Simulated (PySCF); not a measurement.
The cost of calculations on C8H15NO

C8H15NO (SMILES C=CCCN(C)C(=O)CC) has 25 atoms, and is taken here as neutral and with spin multiplicity 1. An NMR calculation at the PBE0/6-31G* level (170 basis functions) took 27 s in PySCF, on 1 thread of an Arm Neoverse V2.

Neighbour distances: C–O 1.22 Å, C–N 1.36 to 1.45 Å, C–C 1.32 to 1.54 Å, C–H 1.08 to 1.09 Å. NMR calculations, computed with PySCF 2.14.0 (with in-house routines). Settings: 6-31G* (170 functions); density fitting. Each run used 1 thread of an Arm Neoverse V2.

Method  Mean C shielding (ppm)  Mean H shielding (ppm)  HOMO–LUMO gap (eV)  Wall time
PBE0    124.5                   29.39                   7.14                27 s
X3LYP   120.8                   29.49                   6.86                28 s

No cost ratio is given, because of possibly different loads on the hosts.

Times are wall-clock times, each measured once on a host shared with other jobs, which makes it rough. The results hold for the settings shown, and need not be converged.
